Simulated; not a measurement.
# How long does CCSD(T) take for B2SiH3F?

B2SiH3F (SMILES F[SiH]1BB1) has 7 atoms, and is taken here as neutral and with spin multiplicity 1. A run at the CCSD(T)/def2-TZVP level (148 basis functions) finished in 52 s, on 1 thread of an Intel Xeon at 2.5 GHz (Skylake/Cascade Lake). Every run below took under a minute.

Neighbour distances include: Si–F 1.62 Å, B–Si 1.88 to 2.35 Å, B–B 1.51 Å, Si–H 1.48 Å. Single points, run with an electronic-structure code. Hardware for each run: 1 thread of an Intel Xeon at 2.5 GHz (Skylake/Cascade Lake).

| Method | Basis | Energy (hartree) | Correlation energy (hartree) | HOMO–LUMO gap (eV) | Dipole (D) | Wall time | Notes |
| --- | --- | --- | --- | --- | --- | --- | --- |
| PBE0 | def2-TZVPD (184 functions) | −440.57412 | – | 4.27 | 1.60 | 13 s | also forces |
| CCSD(T) | def2-TZVP (148 functions) | −440.11950 | −0.61693 | – | – | 52 s | 8 frozen orbitals |

No cost ratio is given, since the runs differ in settings.

Another geometry was used too. Neighbour distances include: Si–F 1.64 Å, B–Si 1.97 to 1.99 Å, B–B 1.48 Å, Si–H 1.47 Å. Single point, computed with an electronic-structure code. Settings: def2-SVP (75 functions); no search from other starts. r²SCAN-D4 took 7.0 s on 1 thread of an Intel Xeon at 2.5 GHz (Skylake/Cascade Lake). Result: energy −440.46386 hartree, HOMO–LUMO gap 3.28 eV.

A busy host probably lengthened the run of r²SCAN-D4.

The CCSD(T)/def2-TZVP run was launched with `dft run input.yaml --threads 1 --pin off --max-ram 2610MiB --events-out events.jsonl --progress --plain --runs-dir runs`.

Times are wall-clock times, each measured once on a host shared with other jobs, which makes it rough. The program was a development build of December 2026, and later builds may differ in speed. Unless noted, its times include a search for a lower state from other starts. Results belong to these settings; their convergence is not shown here.
